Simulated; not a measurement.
CH5B3 at 2 levels of theory: results, times and hardware

CH5B3 (SMILES [BH+][C](B)B) has 9 atoms, and is taken here with a charge of +1 and with spin multiplicity 2. A run at the r²SCAN-D4/def2-SVP level (81 basis functions) finished in 5.4 s, on 1 thread of an Arm Neoverse N1.

Neighbour distances: B–C 1.42 to 1.53 Å, B–H 1.15 to 1.17 Å. Single points, run with an electronic-structure code. Settings: unrestricted. Hardware for each run: 1 thread of an Arm Neoverse N1.

Method     Basis                    Energy (hartree)  Wall time  Notes
r²SCAN-D4  def2-SVP (81 functions)  −115.06955        5.4 s      no search from other starts
HF         STO-3G (25 functions)    −113.11660        0.24 s

No ratio is drawn from the two times, since the runs differ in settings.

The r²SCAN-D4/def2-SVP run was launched with:
    dft run input.yaml --threads 1 --pin off --max-ram 2610MiB --events-out events.jsonl --progress --plain --runs-dir runs

Each time is the wall time of a single run on a host shared with other jobs, which makes it rough. The times of the program are those of a development build of December 2026. Unless noted, its times include a search for a lower state from other starts. The results hold for the settings shown, and need not be converged.
